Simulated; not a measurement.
# C6H9N: results and run times by method

C6H9N (SMILES Cc1ccc(C)[nH]1) has 16 atoms, and is taken here as neutral and with spin multiplicity 3, which need not be its ground state. A run at the B3LYP-D4/def2-TZVP level (271 basis functions) took 15 s, on 4 threads of an Arm Neoverse V1. Every run below took under a minute.

Neighbour distances: C–N 1.38 Å, C–C 1.37 to 1.49 Å, N–H 1.00 Å, C–H 1.08 to 1.09 Å. Single point with forces, run with an electronic-structure code. Settings: def2-TZVP (271 functions); unrestricted. B3LYP-D4 took 15 s on 4 threads of an Arm Neoverse V1. Result: energy −288.78800 hartree, dipole 1.02 D.

Another geometry was used too. Neighbour distances: C–N 1.37 Å, C–C 1.37 to 1.49 Å, N–H 1.01 Å, C–H 1.07 to 1.09 Å. Single point, run with an electronic-structure code. Settings: def2-SVP (143 functions); unrestricted; no search from other starts. r²SCAN-D4 took 4.8 s on 2 threads of an Intel Xeon Platinum 8488C (Sapphire Rapids). Result: energy −288.27330 hartree.

The B3LYP-D4/def2-TZVP run was launched with `dft run input.yaml --threads 4 --pin off --max-ram 11264MiB --backend cpu --events-out ev --progress --plain --runs-dir out`.

Times are wall-clock times, each measured once on a shared host, where other jobs can slow it. The program was a development build of December 2026, and later builds may differ in speed. Unless noted, its times include a search for a lower state from other starts. The results hold for the settings shown, and need not be converged.
